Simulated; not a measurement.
# How long does CCSD(T) take for C4H8OSi?

C4H8OSi (SMILES C=CC(O)=C[SiH3]) has 14 atoms, and is taken here as neutral and with spin multiplicity 1. A run at the CCSD(T)/def2-SVP level (128 basis functions) needed 11 s, on 2 threads of an Intel Xeon 6975P-C (Granite Rapids). Every run below took under a minute.

Neighbour distances include: Si–C 1.85 Å, C–O 1.35 Å, C–C 1.34 to 1.47 Å, Si–H 1.49 to 1.50 Å. Single points, computed with an electronic-structure code. Each one ran with 2 threads of an Intel Xeon 6975P-C (Granite Rapids).

| Method | Basis | Energy (hartree) | Correlation energy (hartree) | HOMO–LUMO gap (eV) | Dipole (D) | Wall time | Notes |
| --- | --- | --- | --- | --- | --- | --- | --- |
| PBE0 | def2-SVPD (191 functions) | −521.27306 | – | 5.44 | 0.40 | 5.7 s | also forces |
| MP2 | def2-TZVPP (309 functions) | −520.99585 | −1.00852 | – | – | 8.7 s | 10 frozen orbitals |
| CCSD(T) | def2-SVP (128 functions) | −520.52927 | −0.90885 | – | – | 11 s | 10 frozen orbitals |

No ratio to PBE0/def2-SVPD is drawn for MP2/def2-TZVPP or CCSD(T)/def2-SVP, since the runs differ in settings.

Another geometry was used too. Neighbour distances include: Si–C 1.87 Å, C–O 1.36 Å, C–C 1.33 to 1.46 Å, Si–H 1.46 to 1.47 Å. Single point, computed with an electronic-structure code. Settings: def2-SVP (128 functions); no search from other starts. r²SCAN-D4 took 1.3 s on 2 threads of an Intel Xeon 6975P-C (Granite Rapids). Result: energy −521.48797 hartree, HOMO–LUMO gap 3.99 eV.

The CCSD(T)/def2-SVP run was launched with `dft run input.yaml --threads 2 --pin off --max-ram 5220MiB --events-out events.jsonl --progress --plain --runs-dir runs`.

Times are wall-clock times, each measured once on a shared host, where other jobs can slow it. The times of the program are those of a development build of December 2026. Unless noted, its times include a search for a lower state from other starts. Results belong to these settings; their convergence is not shown here.
